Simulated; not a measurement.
# The cost of calculations on La15Al16O48

The system is a supercell of composition La15Al16O48. A run at the r²SCAN level (79 atoms, 2×2×2 shifted k mesh) finished in 31 s, on one NVIDIA H100 GPU and 4 threads of an AMD EPYC 7R13 (Zen 3).

Cell: 79 atoms, edges of 10.789 Å, angles of 60.2°, 11.30 Å³ per atom. Single points with forces, computed with an electronic-structure code. Settings: spin-polarised; total moment held. Hardware for each run: one NVIDIA H100 GPU and 4 threads of an AMD EPYC 7R13 (Zen 3).

| Method | Basis | k mesh | Gap (eV) | Largest force (eV/Å) | Net moment (μB) | Wall time | Notes |
| --- | --- | --- | --- | --- | --- | --- | --- |
| PBE | PAW (an earlier set), 420 eV | 1×1×1 | 0.04 | 0.025 | 3.00 | 3.2 s | started from an earlier run |
| r²SCAN | PAW (an earlier set), 500 eV | 2×2×2 shifted | none | 0.298 | 3.00 | 31 s |  |

No ratio is drawn from the two times, since the runs differ in settings.

Times are wall-clock times, each measured once on a host shared with other jobs, which makes it rough. Other jobs may have used the GPU too. The times of the program are those of a development build of December 2026. With spin, its times can include a search for a lower state. Gaps lie between the cell's highest filled and lowest empty level on the k mesh. The 1×1×1 mesh is coarse, and a denser one would cost more. The results hold for the settings shown, and need not be converged.
